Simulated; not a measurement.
# The cost of calculations on CH5GaO

CH5GaO has 8 atoms, and is taken here with a charge of −1 and with spin multiplicity 2. A run at the MP2/def2-TZVP level (140 basis functions) finished in 2.0 s, on 1 thread of an AMD EPYC 9R45 (Zen 5). Every run below took under ten seconds.

Neighbour distances: Ga–O 1.91 Å, C–O 1.37 Å, Ga–H 1.63 to 1.65 Å, C–H 1.12 Å. Single points, run with an electronic-structure code. Settings: def2-TZVP (140 functions); unrestricted. Each one ran with 1 thread of an AMD EPYC 9R45 (Zen 5).
- PBE: 2.3 s; energy −2040.80368 hartree
- HF: 1.6 s; energy −2038.92231 hartree
- B3LYP: 2.9 s; energy −2041.29733 hartree
- MP2 (11 frozen orbitals): 2.0 s; energy −2039.56556 hartree, correlation energy −0.64323 hartree

No ratio to PBE is drawn for B3LYP or MP2, because of searches for a lower state.

The MP2 run was launched with `dft run input.yaml --threads 1 --pin off --max-ram 3480MiB --events-out events.jsonl --progress --plain --runs-dir runs`.

Times are wall-clock times, each measured once on a host shared with other jobs, which makes it rough. The times of the program are those of a development build of December 2026. Unless noted, its times include a search for a lower state from other starts. Results belong to these settings; their convergence is not shown here.
